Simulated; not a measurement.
# Timings for C2H5BS: PBE, CCSD(T) and more

C2H5BS has 9 atoms, and is taken here as neutral and with spin multiplicity 1. A run at the CCSD(T)/def2-TZVPP level (205 basis functions) needed 50 s, on 2 threads of an AMD EPYC 7B13 (Zen 3).

Neighbour distances include: C–S 1.84 Å, B–S 2.26 Å, C–C 1.51 Å, B–C 1.55 Å. Single points, computed with an electronic-structure code. Settings: def2-TZVPP (205 functions). Hardware for each run: 2 threads of an AMD EPYC 7B13 (Zen 3).

| Method | Energy (hartree) | Correlation energy (hartree) | HOMO–LUMO gap (eV) | Wall time | Notes |
| --- | --- | --- | --- | --- | --- |
| PBE-D4 | −501.87242 | – | – | 2.1 s |  |
| r²SCAN-D4 | −502.09465 | – | – | 3.7 s |  |
| B3LYP-D4 | −502.22702 | – | – | 2.4 s |  |
| PBE0-D4 | −501.92165 | – | 4.33 | 2.8 s |  |
| ωB97M-V | −502.11416 | – | – | 7.0 s |  |
| CCSD(T) | −501.47576 | −0.68355 | – | 50 s | 8 frozen orbitals |

On like hardware and at like settings, r²SCAN-D4 took about 1.8 times as long as PBE-D4, ωB97M-V about 3.3 times and CCSD(T) about 23 times.

The CCSD(T) run was launched with `dft run in.yaml --threads 2 --pin off --events-out ev --progress --plain --max-ram 4352MiB`.

Times are wall-clock times, each measured once on a shared host, where other jobs can slow it. The times of the program are those of a development build of December 2026. Unless noted, its times include a search for a lower state from other starts. The results hold for the settings shown, and need not be converged.
